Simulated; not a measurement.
# What HF and r²SCAN cost for C4H6FN

C4H6FN (SMILES C=NCC(=C)F) has 12 atoms, and is taken here as neutral and with spin multiplicity 1. A run at the r²SCAN-D4/def2-SVP level (114 basis functions) needed 1.4 s, on 2 threads of an Intel Xeon Platinum 8375C (Ice Lake). Every run below took under ten seconds.

Neighbour distances: C–F 1.35 Å, C–N 1.25 to 1.44 Å, C–C 1.32 to 1.50 Å, C–H 1.07 to 1.10 Å. Single points, run with an electronic-structure code. Each run used 2 threads of an Intel Xeon Platinum 8375C (Ice Lake).
- r²SCAN-D4 (def2-SVP, 114 functions; no search from other starts): 1.4 s; energy −310.16393 hartree
- HF (STO-3G, 36 functions): 0.18 s; energy −304.79671 hartree

No ratio is drawn from the two times, since the runs differ in settings.

The r²SCAN-D4/def2-SVP run was launched with `dft run input.yaml --threads 2 --pin off --max-ram 4350MiB --events-out events.jsonl --progress --plain --runs-dir runs`.

Each time is the wall time of a single run on a shared host, where other jobs can slow it. The program was a development build of December 2026, and later builds may differ in speed. Unless noted, its times include a search for a lower state from other starts. Results belong to these settings; their convergence is not shown here.
